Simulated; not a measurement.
C3H7NO at 8 levels of theory: results, times and hardware

C3H7NO (SMILES NCC1CO1) has 12 atoms, and is taken here as neutral and with spin multiplicity 1. A run at the CCSD(T)/def2-TZVPP level (253 basis functions) took 45 s, on 4 threads of an AMD EPYC 9R45 (Zen 5). Every run below took under a minute.

Neighbour distances include: C–O 1.42 Å, C–N 1.45 Å, C–C 1.46 to 1.51 Å, N–H 1.01 Å. Single points, run with an electronic-structure code. Each run used 4 threads of an AMD EPYC 9R45 (Zen 5).

Method     Basis                       Energy (hartree)  Correlation energy (hartree)  HOMO–LUMO gap (eV)  Dipole (D)  Wall time  Notes
PBE-D4     def2-TZVPP (253 functions)  −248.26067        –                             5.61                1.97        1.0 s      also forces
r²SCAN-D4  def2-TZVPP (253 functions)  −248.41753        –                             6.63                2.04        1.6 s      also forces
B3LYP-D4   def2-TZVPP (253 functions)  −248.57263        –                             7.36                2.10        1.6 s      also forces
PBE0-D4    def2-TZVPP (253 functions)  −248.27741        –                             7.95                –           0.95 s
ωB97X-V    def2-TZVPP (253 functions)  −248.48257        –                             12.30               –           2.5 s
B2PLYP     def2-TZVPP (253 functions)  −248.35261        –                             –                   –           1.9 s      5 frozen orbitals
MP2        def2-QZVPP (495 functions)  −248.06758        −1.02114                      –                   –           9.0 s      5 frozen orbitals
CCSD(T)    def2-TZVPP (253 functions)  −248.06236        −1.02765                      –                   –           45 s       5 frozen orbitals

At the same numerical settings on the same kind of machine, r²SCAN-D4/def2-TZVPP took about 1.6 times as long as PBE-D4/def2-TZVPP, and B3LYP-D4/def2-TZVPP about 1.6 times. No ratio to PBE-D4/def2-TZVPP is drawn for the other higher levels, since the runs differ in settings.

The CCSD(T)/def2-TZVPP run was launched with:
    dft run in.yaml --threads 4 --pin off --events-out ev --progress --plain --max-ram 10444MiB

Times are wall-clock times, each measured once on a shared host, where other jobs can slow it. The times of the program are those of a development build of December 2026. Unless noted, its times include a search for a lower state from other starts. Results belong to these settings; their convergence is not shown here.
